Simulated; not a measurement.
# How long does r²SCAN take for CH4AlBrSi?

CH4AlBrSi (SMILES C=[Si+][AlH2-][Br]) has 8 atoms, and is taken here as neutral and with spin multiplicity 1. A run at the r²SCAN-D4/def2-SVP level (102 basis functions) finished in 1.6 s, on 2 threads of an Arm Neoverse V2. Every run below took under ten seconds.

Neighbour distances include: Al–Br 2.28 Å, Al–Si 2.54 Å, Si–C 1.76 Å, Al–H 1.57 Å. Single points, computed with an electronic-structure code. Hardware for each run: 2 threads of an Arm Neoverse V2.
- r²SCAN-D4 (def2-SVP, 102 functions; no search from other starts): 1.6 s; energy −3145.95171 hartree
- HF (STO-3G, 45 functions): 0.20 s; energy −3108.95109 hartree

No cost ratio is given, since the runs differ in settings.

The r²SCAN-D4/def2-SVP run was launched with `dft run input.yaml --threads 2 --pin off --max-ram 4350MiB --events-out events.jsonl --progress --plain --runs-dir runs`.

Each time is the wall time of a single run on a host shared with other jobs, which makes it rough. The times of the program are those of a development build of December 2026. Unless noted, its times include a search for a lower state from other starts. The results hold for the settings shown, and need not be converged.
